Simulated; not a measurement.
# CH2Cl2Sn2 at 2 levels of theory: results, times and hardware

CH2Cl2Sn2 has 7 atoms, and is taken here as neutral and with spin multiplicity 3, which need not be its ground state. A run at the r²SCAN-D4/def2-SVP level (112 basis functions) finished in 3.6 s, on 2 threads of an Intel Xeon Platinum 8488C (Sapphire Rapids).

Neighbour distances: Sn–Sn 3.07 Å, Sn–Cl 2.35 to 2.66 Å, Sn–C 2.17 Å, C–H 1.08 to 1.09 Å. Single points, run with an electronic-structure code. Settings: unrestricted. Each one ran with 2 threads of an Intel Xeon Platinum 8488C (Sapphire Rapids).
- r²SCAN-D4 (def2-SVP, 112 functions; no search from other starts; core potential): 3.6 s; energy −1388.12323 hartree
- HF (STO-3G, 79 functions): 3.3 s; energy −12874.41010 hartree

No cost ratio is given, since the runs differ in settings.

The r²SCAN-D4/def2-SVP run was launched with `dft run input.yaml --threads 2 --pin off --max-ram 4350MiB --events-out events.jsonl --progress --plain --runs-dir runs`.

Times are wall-clock times, each measured once on a host shared with other jobs, which makes it rough. The program was a development build of December 2026, and later builds may differ in speed. Unless noted, its times include a search for a lower state from other starts. The results hold for the settings shown, and need not be converged.
